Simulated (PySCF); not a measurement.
# How long does PBE0 take for C7H10?

C7H10 (SMILES C=CC(=C)C=CC) has 17 atoms, and is taken here as neutral and with spin multiplicity 1. An NMR calculation at the PBE0/pcSseg-1 level (169 basis functions) finished in 19 s in PySCF, on 1 thread of an Arm Neoverse V1. Every run below took under a minute.

Neighbour distances: C–C 1.33 to 1.49 Å, C–H 1.08 to 1.09 Å. NMR calculations, computed with PySCF 2.14.0 (with in-house routines). Settings: density fitting. Each one ran with 1 thread of an Arm Neoverse V1.
- PW91 (6-31G*, 118 functions; continuum solvent, tetrahydrofuran): 11 s; mean C shielding 84.0 ppm, mean H shielding 27.74 ppm, HOMO–LUMO gap 3.68 eV
- PBE0 (pcSseg-1, 169 functions; also field gradients): 19 s; mean C shielding 66.3 ppm, mean H shielding 26.99 ppm, HOMO–LUMO gap 5.50 eV
- mPW1PW91 (pcSseg-0, 83 functions; continuum solvent, chloroform): 6.9 s; mean C shielding 70.2 ppm, mean H shielding 28.43 ppm, HOMO–LUMO gap 5.64 eV

No ratio to PW91/6-31G* is drawn for PBE0/pcSseg-1 or mPW1PW91/pcSseg-0, since the runs differ in settings.

Each time is the wall time of a single run on a host shared with other jobs, which makes it rough. The results hold for the settings shown, and need not be converged.
